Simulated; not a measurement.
# How long does r²SCAN take for Si5C2?

The system is a crystal of composition Si5C2. A run at the r²SCAN level (14 atoms, 12×12×12 k mesh) needed 7.0 min, on 1 thread of an Intel Xeon at 2.5 GHz (Skylake/Cascade Lake).

Cell: 14 atoms, space group R3m, edges of 22.558 Å, angles of 7.9°, 13.38 Å³ per atom. Single points with forces and stress, run with an electronic-structure code. Settings: a 12×12×12 k mesh; no spin polarisation. Each run used 1 thread of an Intel Xeon at 2.5 GHz (Skylake/Cascade Lake).

| Method | Basis | Gap (eV) | Pressure (GPa) | Largest force (eV/Å) | Wall time | Notes |
| --- | --- | --- | --- | --- | --- | --- |
| PBE | PAW, 420 eV | none | 0.0 | 0.004 | 21 min | also bands on a path, DOS, populations and fields on a grid |
| r²SCAN | PAW, 500 eV | none | −2.2 | 0.294 | 7.0 min |  |

No cost ratio is given, since the runs differ in settings.

The r²SCAN run was launched with `dft run input.yaml --threads 1 --pin off --max-ram 2560MiB --backend cpu --events-out ev --progress --plain --runs-dir out`.

Times are wall-clock times, each measured once on a host shared with other jobs, which makes it rough. The program was a development build of December 2026, and later builds may differ in speed. The results hold for the settings shown, and need not be converged.
